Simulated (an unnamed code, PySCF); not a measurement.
# How long does CCSD(T) take for C2H5ClZn?

C2H5ClZn (SMILES C[CH2][Zn][Cl]) has 9 atoms, and is taken here as neutral and with spin multiplicity 1. A run at the CCSD(T)/def2-TZVPP level (238 basis functions) finished in 91 s in the unnamed code, on 4 threads of an Arm Neoverse V2.

Neighbour distances: Zn–Cl 2.11 Å, Zn–C 1.94 Å, C–C 1.53 Å, C–H 1.09 Å. Single points, run with the unnamed code. Each one ran with 4 threads of an Arm Neoverse V2.

| Method | Basis | Energy (hartree) | Correlation energy (hartree) | HOMO–LUMO gap (eV) | Dipole (D) | Wall time | Notes |
| --- | --- | --- | --- | --- | --- | --- | --- |
| BLYP-D4 | def2-TZVPP (238 functions) | −2318.96199 | – | 5.43 | – | 1.6 s |  |
| revPBE-D4 | def2-TZVPP (238 functions) | −2318.70443 | – | 5.55 | – | 1.6 s |  |
| B97M-V | def2-TZVPP (238 functions) | −2318.44202 | – | 5.80 | – | 6.5 s |  |
| r²SCAN-D4 | def2-TZVPP (238 functions) | −2318.82260 | – | 6.07 | 2.73 | 3.8 s | also forces |
| HF | def2-SVPD (141 functions) | −2315.56802 | – | – | 2.69 | 1.0 s | also forces |
| HSE06-D4 | def2-TZVPP (238 functions) | −2318.40638 | – | 6.68 | – | 2.6 s |  |
| PBE0-D4 | def2-TZVPP (238 functions) | −2318.42114 | – | 7.45 | – | 2.5 s |  |
| r²SCANh-D4 | def2-TZVPP (238 functions) | −2318.80297 | – | 6.77 | – | 4.1 s |  |
| B2PLYP | def2-TZVPP (238 functions) | −2318.42846 | – | – | – | 3.9 s | 16 frozen orbitals |
| MP2 | def2-QZVPP (434 functions) | −2317.23332 | −1.13056 | – | – | 13 s | 16 frozen orbitals |
| RPA@PBE | def2-TZVPP (238 functions) | −2317.52470 | −1.54845 | – | – | 3.7 s | 16 frozen orbitals |
| CCSD(T) | def2-TZVPP (238 functions) | −2317.12590 | −1.08166 | – | – | 91 s | 16 frozen orbitals |

At the same numerical settings on the same kind of machine, B2PLYP/def2-TZVPP took about 2.4 times as long as BLYP-D4/def2-TZVPP, RPA@PBE/def2-TZVPP about 2.3 times and CCSD(T)/def2-TZVPP about 57 times. No ratio to BLYP-D4/def2-TZVPP is drawn for r²SCAN-D4/def2-TZVPP or MP2/def2-QZVPP, since the runs differ in settings.

Neighbour distances: Zn–Cl 2.11 Å, Zn–C 1.94 Å, C–C 1.53 Å, C–H 1.09 Å. Single points, computed with PySCF 2.14.0. Settings: density fitting. Hardware for each run: 2 threads of an Intel Xeon Platinum 8259CL (Cascade Lake).

| Method | Basis | Energy (hartree) | Correlation energy (hartree) | HOMO–LUMO gap (eV) | Dipole (D) | Notes |
| --- | --- | --- | --- | --- | --- | --- |
| PBE-D4 | def2-TZVPP (238 functions) | −2318.35123 | – | 5.52 | 2.68 |  |
| r²SCAN-D4 | def2-TZVPP (238 functions) | −2318.82275 | – | 6.07 | 2.73 |  |
| PBE0-D4 | def2-TZVPP (238 functions) | −2318.42121 | – | 7.45 | 2.69 |  |
| B2PLYP | def2-TZVPP (238 functions) | −2318.52758 | – | – | – | 12 frozen orbitals |
| MP2 | def2-TZVPP (238 functions) | −2317.42597 | −1.38186 | – | – | 12 frozen orbitals |
| CCSD(T) | def2-TZVP (177 functions) | −2317.24059 | −1.19871 | – | – | 12 frozen orbitals |

The CCSD(T)/def2-TZVPP run was launched with `dft run in.yaml --threads 4 --pin off --events-out ev --progress --plain --max-ram 10444MiB`.

Each time is the wall time of a single run on a shared host, where other jobs can slow it. The unnamed code was a development build of December 2026, and later builds may differ in speed. Unless noted, its times include a search for a lower state from other starts. The results hold for the settings shown, and need not be converged.
